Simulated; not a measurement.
# BaCd2P2 at 6 levels of theory: results, times and hardware

The system is a crystal of composition BaCd2P2. A run at the HSE06 level (5 atoms, 6×6×2 k mesh) took 84 s, on 4 threads of an Arm Neoverse V1.

Cell: 5 atoms, space group P-3m1, edges of 4.424, 4.424 and 7.597 Å, angles of 90°, 90° and 120°, 25.76 Å³ per atom. Single points with forces and stress, computed with an electronic-structure code. Settings: no spin polarisation.

| Method | Basis | k mesh | Gap (eV) | Pressure (GPa) | Largest force (eV/Å) | Wall time | Hardware | Notes |
| --- | --- | --- | --- | --- | --- | --- | --- | --- |
| PBE | PAW, 420 eV | 6×6×2 | 0.77 | 0.7 | 0.125 | 1.6 s | 4 threads, Arm Neoverse V1 |  |
| r²SCAN | PAW, 500 eV | 6×6×4 | 1.12 | 0.0 | 0.005 | 8.6 s | 4 threads, AMD EPYC 7R43 (Zen 3) | also bands on a path |
| HF | PAW, 420 eV | 6×6×2 | 6.64 | 6.5 | 0.079 | 2.7 min | 4 threads, AMD EPYC 7R43 (Zen 3) | also bands on a path |
| HSE06 | PAW, 420 eV | 6×6×2 | 1.48 | −0.1 | 0.036 | 84 s | 4 threads, Arm Neoverse V1 | also bands on a path |
| PBE0 | PAW, 420 eV | 6×6×2 | 2.08 | −0.3 | 0.027 | 2.3 min | 4 threads, AMD EPYC 7R43 (Zen 3) | also bands on a path |

At the same numerical settings on the same kind of machine, PBE0 took about 0.86 times as long as HF. A ratio under one can come from fewer iterations or a quieter host. No ratio to HF is drawn for HSE06, since the runs differ in hardware. From PBE to HSE06 the gap goes from 0.77 to 1.48 eV.

Starting cell: 5 atoms, space group P-3m1, edges of 4.446, 4.446 and 7.599 Å, angles of 90°, 90° and 120°, 26.02 Å³ per atom. Relaxations of cell and atoms, computed with an electronic-structure code. Settings: a 6×6×4 k mesh; no spin polarisation. Each run used 4 threads of an AMD EPYC 7R43 (Zen 3).

| Method | Basis | Relaxed volume (Å³/atom) | Gap (eV) | Wall time |
| --- | --- | --- | --- | --- |
| LDA | PAW, 420 eV | 23.90 | 0.72 | 15 s |
| r²SCAN | PAW, 500 eV | 25.76 | 1.12 | 28 s |

No cost ratio is given, since the runs differ in settings.

The HSE06 run was launched with `dft run input.yaml --threads 4 --pin off --max-ram 4608MiB --backend cpu --events-out ev --progress --plain --runs-dir out`.

Each time is the wall time of a single run on a host shared with other jobs, which makes it rough. The program was a development build of December 2026, and later builds may differ in speed. Gaps are read on the k mesh, which can miss the band edges. Results belong to these settings; their convergence is not shown here.
